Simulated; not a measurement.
# How long does PBE0 take for In2H2F4?

In2H2F4 has 8 atoms, and is taken here as neutral and with spin multiplicity 3, which need not be its ground state. A run at the PBE0/def2-SVPD level (172 basis functions) finished in 19 s, on 2 threads of an Intel Xeon Platinum 8375C (Ice Lake). Every run below took under a minute.

Neighbour distances: In–In 3.35 Å, In–F 1.95 to 2.12 Å, In–H 1.69 Å. Single point, run with an electronic-structure code. Settings: def2-SVPD (172 functions); unrestricted; core potential. PBE0 took 19 s on 2 threads of an Intel Xeon Platinum 8375C (Ice Lake). Result: energy −780.10575 hartree.

Another geometry was used too. Neighbour distances: In–In 3.33 Å, In–F 1.95 to 2.12 Å, In–H 1.68 Å. Single point, run with an electronic-structure code. Settings: def2-SVP (118 functions); unrestricted; no search from other starts; core potential. r²SCAN-D4 took 4.8 s on 2 threads of an Intel Xeon Platinum 8375C (Ice Lake). Result: energy −780.43723 hartree.

The PBE0/def2-SVPD run was launched with `dft run input.yaml --threads 2 --pin off --max-ram 5220MiB --events-out events.jsonl --progress --plain --runs-dir runs`.

Times are wall-clock times, each measured once on a shared host, where other jobs can slow it. The program was a development build of December 2026, and later builds may differ in speed. Unless noted, its times include a search for a lower state from other starts. The results hold for the settings shown, and need not be converged.
